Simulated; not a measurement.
# CoGa at 2 levels of theory: results, times and hardware

The system is a crystal of composition CoGa. A run at the r²SCAN level (4 atoms, 12×12×8 k mesh) needed 1.9 min, on 1 thread of an Arm Neoverse V1. Every run below took under five minutes.

Starting cell: 4 atoms, space group P6_3/mmc, edges of 3.493, 3.493 and 5.292 Å, angles of 90°, 90° and 120°, 13.97 Å³ per atom. Relaxation of cell and atoms, run with an electronic-structure code. Settings: plane waves to 420 eV with PAW; an 18×18×10 k mesh; no spin polarisation. PBE took 2.1 min on 1 thread of an Arm Neoverse V1. Result: relaxed volume 13.95 Å³/atom, no gap.

Another cell: 4 atoms, space group P6_3/mmc, edges of 3.726, 3.726 and 4.836 Å, angles of 90°, 90° and 120°, 14.53 Å³ per atom. Single point with forces, stress and populations, computed with an electronic-structure code. Settings: plane waves to 500 eV with PAW; a 12×12×8 k mesh; spin-polarised. r²SCAN took 1.9 min on 1 thread of an Arm Neoverse V1. Result: no gap, pressure −1.9 GPa, net moment 2.07 μB.

The r²SCAN run was launched with `dft run input.yaml --threads 1 --pin off --max-ram 2560MiB --backend cpu --events-out ev --progress --plain --runs-dir out`.

Each time is the wall time of a single run on a shared host, where other jobs can slow it. The program was a development build of December 2026, and later builds may differ in speed. With spin, its times can include a search for a lower state. Some runs may not have reached the lowest state. The results hold for the settings shown, and need not be converged.
